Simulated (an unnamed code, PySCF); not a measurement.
Timings for C4H2F4: BP86, CCSD(T) and more

C4H2F4 (SMILES FC1C=C1C(F)(F)F) has 10 atoms, and is taken here as neutral and with spin multiplicity 1.

Neighbour distances: C–F 1.33 to 1.36 Å, C–C 1.31 to 1.48 Å, C–H 1.09 to 1.10 Å. NMR calculations, computed with PySCF 2.14.0 (with in-house routines). Settings: pcSseg-1 (146 functions); density fitting. Each run used 1 thread of an Arm Neoverse N1.

Method    Mean C shielding (ppm)  Mean H shielding (ppm)  HOMO–LUMO gap (eV)  Wall time
BP86      64.1                    24.85                   5.22                25 s
KT2       73.1                    24.78                   5.34                26 s
B97-2     71.8                    24.96                   7.51                18 s
PBE0      70.2                    24.81                   7.84                18 s
mPW1PW91  69.4                    24.87                   7.87                18 s

On like hardware and at like settings, PBE0 took about 0.72 times as long as BP86. A ratio under one can come from fewer iterations or a quieter host.

Neighbour distances: C–F 1.33 to 1.36 Å, C–C 1.31 to 1.48 Å, C–H 1.09 to 1.10 Å. Single points, computed with the unnamed code. Each one ran with 2 threads of an Intel Xeon at 2.7 GHz.

Method   Basis                       Energy (hartree)  Correlation energy (hartree)  Notes
MP2      def2-TZVPP (276 functions)  −552.14474        −1.60593                      8 frozen orbitals
CCSD(T)  def2-SVP (122 functions)    −551.17255        −1.30539                      8 frozen orbitals

Another geometry was used too. Neighbour distances: C–F 1.34 to 1.37 Å, C–C 1.31 to 1.49 Å, C–H 1.06 to 1.08 Å. Single point, run with the unnamed code. Settings: def2-SVP (122 functions); no search from other starts. r²SCAN-D4 result: energy −552.23723 hartree.

The CCSD(T)/def2-SVP run was launched with:
    dft run input.yaml --threads 2 --pin off --max-ram 4350MiB --events-out events.jsonl --progress --plain --runs-dir runs

Times are wall-clock times, each measured once on a host shared with other jobs, which makes it rough. The results hold for the settings shown, and need not be converged.
